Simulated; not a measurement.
# The cost of calculations on GeSbH2O

GeSbH2O (SMILES [OH][GeH]=[Sb]) has 5 atoms, and is taken here as neutral and with spin multiplicity 2. A run at the CCSD(T)/def2-SVP level (82 basis functions) needed 17 s, on 1 thread of an AMD EPYC 9R45 (Zen 5). Every run below took under a minute.

Neighbour distances: Ge–Sb 2.45 Å, Ge–O 1.79 Å, Ge–H 1.56 Å, O–H 0.97 Å. Single points, run with an electronic-structure code. Settings: unrestricted; core potential. Each run used 1 thread of an AMD EPYC 9R45 (Zen 5).

| Method | Basis | Energy (hartree) | Correlation energy (hartree) | Dipole (D) | Wall time | Notes |
| --- | --- | --- | --- | --- | --- | --- |
| PBE0 | def2-TZVPD (168 functions) | −2393.38711 | – | 1.92 | 8.4 s | also forces |
| MP2 | def2-TZVPP (157 functions) | −2391.50201 | −0.79435 | – | 14 s | 14 frozen orbitals |
| CCSD(T) | def2-SVP (82 functions) | −2390.86673 | −0.53279 | – | 17 s | 14 frozen orbitals |

No ratio to PBE0/def2-TZVPD is drawn for MP2/def2-TZVPP or CCSD(T)/def2-SVP, since the runs differ in settings. ⟨S²⟩ of the unrestricted determinant reaches 1.19, against 0.75 for a pure spin state.

Another geometry was used too. Neighbour distances: Ge–Sb 2.57 Å, Ge–O 1.77 Å, Ge–H 1.68 Å, O–H 0.95 Å. Single point, run with an electronic-structure code. Settings: def2-SVP (82 functions); unrestricted; no search from other starts; core potential. r²SCAN-D4 took 2.2 s on 1 thread of an AMD EPYC 9R45 (Zen 5). Result: energy −2393.39082 hartree.

The CCSD(T)/def2-SVP run was launched with `dft run input.yaml --threads 1 --pin off --max-ram 2610MiB --events-out events.jsonl --progress --plain --runs-dir runs`.

Each time is the wall time of a single run on a shared host, where other jobs can slow it. The times of the program are those of a development build of December 2026. Unless noted, its times include a search for a lower state from other starts. The results hold for the settings shown, and need not be converged.
